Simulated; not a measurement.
What r²SCAN and CCSD(T) cost for C4H4O2S

C4H4O2S (SMILES Oc1occc1S) has 11 atoms, and is taken here as neutral and with spin multiplicity 1. A run at the CCSD(T)/def2-SVP level (122 basis functions) took 29 s, on 2 threads of an Arm Neoverse V2.

Neighbour distances include: C–S 1.76 Å, C–O 1.33 to 1.38 Å, C–C 1.36 to 1.44 Å, S–H 1.36 Å. Single points, computed with an electronic-structure code. Each one ran with 2 threads of an Arm Neoverse V2.

Method   Basis                       Energy (hartree)  Correlation energy (hartree)  Wall time  Notes
MP2      def2-TZVPP (284 functions)  −702.41805        −1.26817                      14 s       11 frozen orbitals
CCSD(T)  def2-SVP (122 functions)    −701.74682        −1.08901                      29 s       11 frozen orbitals

No ratio is drawn from the two times, since the runs differ in settings.

Another geometry was used too. Neighbour distances include: C–S 1.76 Å, C–O 1.34 to 1.36 Å, C–C 1.35 to 1.42 Å, S–H 1.33 Å. Single point, run with an electronic-structure code. Settings: def2-SVP (122 functions); no search from other starts. r²SCAN-D4 took 3.3 s on 2 threads of an Arm Neoverse V2. Result: energy −702.89572 hartree, HOMO–LUMO gap 4.46 eV.

The CCSD(T)/def2-SVP run was launched with:
    dft run input.yaml --threads 2 --pin off --max-ram 5220MiB --events-out events.jsonl --progress --plain --runs-dir runs

Each time is the wall time of a single run on a shared host, where other jobs can slow it. The times of the program are those of a development build of December 2026. Unless noted, its times include a search for a lower state from other starts. The results hold for the settings shown, and need not be converged.
